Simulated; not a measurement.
# C2H5BClGa at 2 levels of theory: results, times and hardware

C2H5BClGa has 10 atoms, and is taken here as neutral and with spin multiplicity 1. A run at the r²SCAN-D4/def2-SVP level (117 basis functions) needed 2.8 s, on 2 threads of an Arm Neoverse V1. Every run below took under ten seconds.

Neighbour distances include: Ga–Cl 2.30 Å, B–Cl 1.99 Å, C–C 1.32 Å, B–C 1.59 Å. Single points, computed with an electronic-structure code. Hardware for each run: 2 threads of an Arm Neoverse V1.
- r²SCAN-D4 (def2-SVP, 117 functions; no search from other starts): 2.8 s; energy −2488.55899 hartree
- HF (STO-3G, 47 functions): 1.5 s; energy −2457.49226 hartree

No ratio is drawn from the two times, since the runs differ in settings.

The r²SCAN-D4/def2-SVP run was launched with `dft run input.yaml --threads 2 --pin off --max-ram 4350MiB --events-out events.jsonl --progress --plain --runs-dir runs`.

Each time is the wall time of a single run on a host shared with other jobs, which makes it rough. The program was a development build of December 2026, and later builds may differ in speed. Unless noted, its times include a search for a lower state from other starts. The results hold for the settings shown, and need not be converged.
